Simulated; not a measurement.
# Timings for Ca31Se32: PBEsol and HSE06

The system is a supercell of composition Ca31Se32. A run at the HSE06 level (63 atoms, 1×1×1 shifted k mesh) took 2.1 min, on one NVIDIA H100 GPU and 4 threads of an AMD EPYC 7R13 (Zen 3). Every run below took under five minutes.

Cell: 63 atoms, edges of 11.737 Å, angles of 90°, 25.66 Å³ per atom. Single point with forces, populations and analysis of states, run with an electronic-structure code. Settings: plane waves to 420 eV with PAW; a 1×1×1 shifted k mesh; no spin polarisation; symmetry off. HSE06 took 2.1 min on one NVIDIA H100 GPU and 4 threads of an AMD EPYC 7R13 (Zen 3). Result: largest force 0.082 eV/Å.

At one k point in this cell, the results of HSE06 may be off.

Starting cell: 63 atoms, edges of 11.737 Å, angles of 90°, 25.66 Å³ per atom. Its atoms' positions may differ from those above. Relaxation of the atoms, run with an electronic-structure code. Further output: populations. Settings: plane waves to 420 eV with PAW; a 1×1×1 shifted k mesh; no spin polarisation; symmetry off. PBEsol took 9.7 s on one NVIDIA H100 GPU and 4 threads of an AMD EPYC 7R13 (Zen 3). Result: no gap.

The HSE06 run was launched with `dft run in.yaml --threads 4 --pin off --max-ram 42750MiB --runs-dir r --events-out ev --progress --plain --backend cuda --devices 0, --max-vram 37GiB`.

Each time is the wall time of a single run on a host shared with other jobs, which makes it rough. Other jobs may have used the GPU too. The times of the program are those of a development build of December 2026. The 1×1×1 mesh is coarse, and a denser one would cost more. The results hold for the settings shown, and need not be converged.
